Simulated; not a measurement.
# C2H9NSi2: results and run times by method

C2H9NSi2 (SMILES N=CC[SiH2][SiH3]) has 14 atoms, and is taken here as neutral and with spin multiplicity 1. A run at the CCSD(T)/def2-TZVPP level (303 basis functions) needed 14 min, on 4 threads of an Arm Neoverse V1.

Neighbour distances include: Si–Si 2.34 Å, Si–C 1.90 Å, C–N 1.27 Å, C–C 1.49 Å. Single points, run with an electronic-structure code. Each one ran with 4 threads of an Arm Neoverse V1.

| Method | Basis | Energy (hartree) | Correlation energy (hartree) | HOMO–LUMO gap (eV) | Dipole (D) | Wall time | Notes |
| --- | --- | --- | --- | --- | --- | --- | --- |
| PBE-D4 | def2-TZVPP (303 functions) | −714.93664 | – | 4.60 | 2.28 | 3.5 s | also forces |
| r²SCAN-D4 | def2-TZVPP (303 functions) | −715.27595 | – | 5.14 | 2.36 | 6.5 s | also forces |
| B3LYP-D4 | def2-TZVPP (303 functions) | −715.47993 | – | 6.68 | 2.38 | 7.5 s | also forces |
| PBE0-D4 | def2-TZVPP (303 functions) | −715.00929 | – | 7.15 | – | 4.3 s |  |
| ωB97X-V | def2-TZVPP (303 functions) | −715.27872 | – | 11.83 | – | 11 s |  |
| B2PLYP | def2-TZVPP (303 functions) | −715.04378 | – | – | – | 8.5 s | 13 frozen orbitals |
| MP2 | def2-QZVPP (581 functions) | −714.20890 | −0.84441 | – | – | 38 s | 13 frozen orbitals |
| CCSD(T) | def2-TZVPP (303 functions) | −714.23149 | −0.89102 | – | – | 14 min | 13 frozen orbitals |

On like hardware and at like settings, r²SCAN-D4/def2-TZVPP took about 1.9 times as long as PBE-D4/def2-TZVPP, and B3LYP-D4/def2-TZVPP about 2.2 times. No ratio to PBE-D4/def2-TZVPP is drawn for the other higher levels, since the runs differ in settings.

The CCSD(T)/def2-TZVPP run was launched with `dft run in.yaml --threads 4 --pin off --events-out ev --progress --plain --max-ram 10444MiB`.

Each time is the wall time of a single run on a shared host, where other jobs can slow it. The program was a development build of December 2026, and later builds may differ in speed. Unless noted, its times include a search for a lower state from other starts. The results hold for the settings shown, and need not be converged.
